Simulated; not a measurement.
# What PBE and RPA@PBE cost for Ge2S5

Ge2S5 has 7 atoms, and is taken here with a charge of −1 and with spin multiplicity 2. A run at the RPA@PBE/def2-SVPD level (211 basis functions) took 27 s, on 4 threads of an Intel Xeon at 2.5 GHz, building on an earlier run.

Neighbour distances: Ge–S 2.13 to 2.68 Å, S–S 2.11 to 2.12 Å. Single points, computed with an electronic-structure code. Settings: unrestricted; no search from other starts. Each one ran with 4 threads of an Intel Xeon at 2.5 GHz.

| Method | Basis | Energy (hartree) | Correlation energy (hartree) | Wall time | Notes |
| --- | --- | --- | --- | --- | --- |
| PBE-D4 | def2-SVP (154 functions) | −6142.59446 | – | 7.5 s | started from an earlier run; also forces |
| r²SCAN-D4 | def2-SVP (154 functions) | −6143.90890 | – | 21 s | started from an earlier run |
| HF | STO-3G (81 functions) | −6069.35792 | – | 4.2 s |  |
| PBE0-D4 | def2-SVP (154 functions) | −6142.83655 | – | 15 s | started from an earlier run |
| MP2 | def2-SVPD (211 functions) | −6138.55285 | −1.12740 | 34 s | 43 frozen orbitals; started from an earlier run |
| RPA@PBE | def2-SVPD (211 functions) | −6139.07096 | −1.76253 | 27 s | 43 frozen orbitals; started from an earlier run |

No ratio to PBE-D4/def2-SVP is drawn for the higher levels, since the runs differ in settings. The highest filled level lies above zero in at least one run, where the extra charge is then held only by the finite basis.

The RPA@PBE/def2-SVPD run was launched with `dft run in.yaml --threads 4 --pin off --events-out ev --progress --plain --max-ram 4787MiB`.

Each time is the wall time of a single run on a shared host, where other jobs can slow it. The times of the program are those of a development build of December 2026. The results hold for the settings shown, and need not be converged.
